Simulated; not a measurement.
# What BLYP and CCSD(T) cost for CH6AlBClGa

CH6AlBClGa (SMILES [CH3][Al]([GaH2])[BH]Cl) has 11 atoms, and is taken here as neutral and with spin multiplicity 1. A run at the CCSD(T)/def2-TZVPP level (278 basis functions) took 5.1 min, on 4 threads of an Arm Neoverse V1.

Neighbour distances include: Ga–Al 2.52 Å, B–Cl 1.76 Å, Al–C 1.97 Å, Al–B 2.13 Å. Single points, run with an electronic-structure code. Each run used 4 threads of an Arm Neoverse V1.

| Method | Basis | Energy (hartree) | Correlation energy (hartree) | HOMO–LUMO gap (eV) | Dipole (D) | Wall time | Notes |
| --- | --- | --- | --- | --- | --- | --- | --- |
| BLYP-D4 | def2-TZVPP (278 functions) | −2694.13543 | – | 2.32 | – | 3.0 s |  |
| revPBE-D4 | def2-TZVPP (278 functions) | −2693.81723 | – | 2.35 | – | 2.9 s |  |
| B97M-V | def2-TZVPP (278 functions) | −2693.55881 | – | 2.59 | – | 14 s |  |
| r²SCAN-D4 | def2-TZVPP (278 functions) | −2693.97862 | – | 2.69 | 1.49 | 7.0 s | also forces |
| HSE06-D4 | def2-TZVPP (278 functions) | −2693.47070 | – | 3.35 | – | 5.5 s |  |
| PBE0-D4 | def2-TZVPP (278 functions) | −2693.49020 | – | 4.11 | – | 5.0 s |  |
| ωB97X-V | def2-TZVPP (278 functions) | −2693.78731 | – | 8.24 | – | 12 s |  |
| PBE-QIDH | def2-TZVPP (278 functions) | −2692.96004 | – | – | – | 9.0 s | 21 frozen orbitals |
| MP2 | def2-QZVPP (523 functions) | −2691.87496 | −1.05557 | – | – | 35 s | 21 frozen orbitals |
| RPA@PBE | def2-TZVPP (278 functions) | −2692.00253 | −1.32348 | – | – | 7.5 s | 21 frozen orbitals |
| CCSD(T) | def2-TZVPP (278 functions) | −2691.61325 | −0.85693 | – | – | 5.1 min | 21 frozen orbitals |

On like hardware and at like settings, PBE-QIDH/def2-TZVPP took about 3.0 times as long as BLYP-D4/def2-TZVPP, RPA@PBE/def2-TZVPP about 2.5 times and CCSD(T)/def2-TZVPP about 100 times. No ratio to BLYP-D4/def2-TZVPP is drawn for r²SCAN-D4/def2-TZVPP or MP2/def2-QZVPP, since the runs differ in settings.

The CCSD(T)/def2-TZVPP run was launched with `dft run in.yaml --threads 4 --pin off --events-out ev --progress --plain --max-ram 10444MiB`.

Each time is the wall time of a single run on a host shared with other jobs, which makes it rough. The program was a development build of December 2026, and later builds may differ in speed. Unless noted, its times include a search for a lower state from other starts. Results belong to these settings; their convergence is not shown here.
